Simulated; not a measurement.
In6P7H20 at 3 levels of theory: results, times and hardware

In6P7H20 has 33 atoms, and is taken here as neutral and with spin multiplicity 2. A run at the PBE0-D4/def2-TZVP level (679 basis functions) took 25 s, on one NVIDIA H100 GPU and 2 threads of an AMD EPYC 7R13 (Zen 3). Every run below took under a minute.

Neighbour distances: In–P 2.54 to 2.69 Å, In–H 1.72 to 1.74 Å, P–H 1.43 Å. Single points, computed with an electronic-structure code. Settings: def2-TZVP (679 functions); unrestricted; no search from other starts; density fitting; core potential. Each run used one NVIDIA H100 GPU and 2 threads of an AMD EPYC 7R13 (Zen 3).

Method   Energy (hartree)  Wall time  Notes
PBE-D4   −3541.42069       25 s       started from an earlier run
PBE0-D4  −3541.63481       25 s
ωB97M-V  −3541.95596       47 s       started from an earlier run

No ratio to PBE-D4 is drawn for PBE0-D4 or ωB97M-V, because of different settings or a start from an earlier run. A busy host probably lengthened the run of PBE-D4.

The PBE0-D4 run was launched with:
    dft run in.yaml --threads 2 --pin off --events-out ev --progress --plain --max-ram 32768MiB --backend cuda --devices 0, --max-vram 18GiB

Times are wall-clock times, each measured once on a host shared with other jobs, which makes it rough. Other jobs may have used the GPU too. The times of the program are those of a development build of December 2026. Results belong to these settings; their convergence is not shown here.
